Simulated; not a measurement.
# What r²SCAN and PBE0 cost for C2H3Na

C2H3Na has 6 atoms, and is taken here as neutral and with spin multiplicity 1. A geometry optimisation at the PBE0-D4/def2-TZVP level (112 basis functions) took 12 s, on 2 threads of an Arm Neoverse V2. Every run below took under a minute.

Neighbour distances: Na–C 2.16 Å, C–C 1.21 Å, C–H 1.06 Å. No bond of normal length joins C2HNa, H and H, which come within 0.79 Å. Single points, run with an electronic-structure code. Each run used 1 thread of an Arm Neoverse V1.
- r²SCAN-D4 (def2-SVP, 58 functions; no search from other starts): 1.6 s; energy −239.98718 hartree
- HF (STO-3G, 22 functions): 0.08 s; energy −236.24081 hartree

No cost ratio is given, since the runs differ in settings.

Neighbour distances at the start: Na–C 2.23 Å, C–C 1.24 Å, C–H 1.08 Å. No bond of normal length joins C2HNa, H and H, which come within 0.78 Å. Geometry optimisation, computed with an electronic-structure code. Settings: def2-TZVP (112 functions). PBE0-D4 took 12 s on 2 threads of an Arm Neoverse V2. Result: energy −240.02287 hartree, dipole 7.40 D.

The PBE0-D4/def2-TZVP run was launched with `dft run in.yaml --threads 2 --pin off --events-out ev --progress --plain --max-ram 4352MiB`.

Times are wall-clock times, each measured once on a shared host, where other jobs can slow it. The times of the program are those of a development build of December 2026. Unless noted, its times include a search for a lower state from other starts. The results hold for the settings shown, and need not be converged.
